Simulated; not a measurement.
# How long does r²SCAN take for C2HNSe?

C2HNSe (SMILES C#CN=[Se]) has 5 atoms, and is taken here as neutral and with spin multiplicity 3, which need not be its ground state. A run at the r²SCAN-D4/def2-SVP level (79 basis functions) needed 6.0 s, on 1 thread of an AMD EPYC 7R43 (Zen 3).

Neighbour distances: N–Se 1.68 Å, C–N 1.25 Å, C–C 1.22 Å, C–H 1.05 Å. Single points, run with an electronic-structure code. Settings: unrestricted. Hardware for each run: 1 thread of an AMD EPYC 7R43 (Zen 3).

| Method | Basis | Energy (hartree) | Wall time | Notes |
| --- | --- | --- | --- | --- |
| r²SCAN-D4 | def2-SVP (79 functions) | −2532.51629 | 6.0 s | no search from other starts |
| HF | STO-3G (34 functions) | −2502.54562 | 1.2 s |  |

No cost ratio is given, since the runs differ in settings. ⟨S²⟩ of the unrestricted determinant reaches 2.39, against 2.00 for a pure spin state.

The r²SCAN-D4/def2-SVP run was launched with `dft run input.yaml --threads 1 --pin off --max-ram 2610MiB --events-out events.jsonl --progress --plain --runs-dir runs`.

Each time is the wall time of a single run on a shared host, where other jobs can slow it. The program was a development build of December 2026, and later builds may differ in speed. Unless noted, its times include a search for a lower state from other starts. The results hold for the settings shown, and need not be converged.
